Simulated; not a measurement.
# C3H: results and run times by method

C3H (SMILES [C+]C#C) has 4 atoms, and is taken here with a charge of +1 and with spin multiplicity 1. A geometry optimisation at the MP2/def2-TZVPP level (107 basis functions) finished in 21 s, on 2 threads of an AMD EPYC (Zen 3). Every run below took under a minute.

Neighbour distances at the start: C–C 1.23 to 1.34 Å, C–H 1.08 Å. Geometry optimisations, computed with an electronic-structure code.

| Method | Basis | Energy (hartree) | Correlation energy (hartree) | Wall time | Hardware | Notes |
| --- | --- | --- | --- | --- | --- | --- |
| PBE-D4 | def2-TZVPP (107 functions) | −114.23125 | – | 3.0 s | 2 threads, Intel Xeon Platinum 8488C (Sapphire Rapids) |  |
| r²SCAN-D4 | def2-TZVPP (107 functions) | −114.30296 | – | 4.3 s | 2 threads, Intel Xeon Platinum 8488C (Sapphire Rapids) |  |
| B3LYP-D4 | def2-TZVPP (107 functions) | −114.38551 | – | 2.9 s | 2 threads, Intel Xeon Platinum 8488C (Sapphire Rapids) |  |
| B2PLYP | def2-TZVPP (107 functions) | −114.28723 | – | 11 s | 2 threads, Intel Xeon Platinum 8488C (Sapphire Rapids) | 3 frozen orbitals |
| MP2 | def2-TZVPP (107 functions) | −114.08601 | −0.39801 | 21 s | 2 threads, AMD EPYC (Zen 3) | 3 frozen orbitals |
| CCSD(T) | cc-pV(T+d)Z | −114.12921 | −0.44380 | 31 s | 2 threads, Intel Xeon 6975P-C (Granite Rapids) | 3 frozen orbitals |

No ratio to PBE-D4/def2-TZVPP is drawn for the higher levels, because of different hardware or settings or possibly different numbers of steps.

The MP2/def2-TZVPP run was launched with `dft run input.yaml --threads 2 --pin off --max-ram 5120MiB --backend cpu --events-out ev --progress --plain --runs-dir out`.

Each time is the wall time of a single run on a shared host, where other jobs can slow it. The program was a development build of December 2026, and later builds may differ in speed. Unless noted, its times include a search for a lower state from other starts. Results belong to these settings; their convergence is not shown here.
